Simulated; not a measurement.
# AlH3Br at 13 levels of theory: results, times and hardware

AlH3Br has 5 atoms, and is taken here as neutral and with spin multiplicity 2. A run at the CCSDT(Q)/cc-pVDZ level (60 basis functions) took 49 s, on 1 thread of an Arm Neoverse V1. Every run below took under a minute.

Neighbour distances: Al–H 1.59 Å. No bond of normal length joins AlH2, H and Br, which come within 1.95 Å. The geometry need not be a minimum. Single points, computed with an electronic-structure code. Hardware for each run: 1 thread of an Arm Neoverse V1.

| Method | Basis | Energy (hartree) | Correlation energy (hartree) | Wall time | Notes |
| --- | --- | --- | --- | --- | --- |
| PBE | cc-pVDZ (60 functions) | −2817.74367 | – | 7.5 s | unrestricted |
| r²SCAN | cc-pVDZ (60 functions) | −2818.23017 | – | 21 s | unrestricted |
| HF | cc-pVDZ (60 functions) | −2815.97886 | – | 1.6 s | unrestricted |
| B3LYP | cc-pVDZ (60 functions) | −2818.33414 | – | 3.0 s | unrestricted |
| PBE0 | cc-pVDZ (60 functions) | −2817.85822 | – | 3.1 s | unrestricted |
| ωB97M-V | cc-pVDZ (60 functions) | −2818.09535 | – | 15 s | unrestricted |
| B2PLYP | cc-pVDZ (60 functions) | −2817.71349 | – | 3.4 s | 19 frozen orbitals; unrestricted |
| MP2 | cc-pVDZ (60 functions) | −2816.15857 | −0.17971 | 4.2 s | 19 frozen orbitals; unrestricted; also forces |
| RPA@PBE | cc-pVDZ (60 functions) | −2816.31949 | −0.36893 | 11 s | 19 frozen orbitals; unrestricted |
| SC-NEVPT2(3,5) | cc-pVDZ (60 functions) | −2816.16396 | – | 16 s | frozen core; restricted open-shell |
| CCSD(T) | cc-pVDZ (60 functions) | −2816.19976 | −0.22089 | 8.0 s | 19 frozen orbitals; unrestricted |
| CCSDT | STO-3G (30 functions) | −2785.36255 | −0.06953 | 4.4 s | 14 frozen orbitals; restricted open-shell |
| CCSDT(Q) | cc-pVDZ (60 functions) | −2816.20087 | −0.22201 | 49 s | 19 frozen orbitals; unrestricted |

No ratio to PBE/cc-pVDZ is drawn for the higher levels, because of different settings or searches for a lower state. CCSDT(Q)/cc-pVDZ lies 1.11 millihartree below CCSD(T)/cc-pVDZ.

The CCSDT(Q)/cc-pVDZ run was launched with `dft run in.yaml --threads 1 --pin off --events-out ev --progress --plain --max-ram 2393MiB`.

Times are wall-clock times, each measured once on a host shared with other jobs, which makes it rough. The program was a development build of December 2026, and later builds may differ in speed. Unless noted, its times include a search for a lower state from other starts. Results belong to these settings; their convergence is not shown here.
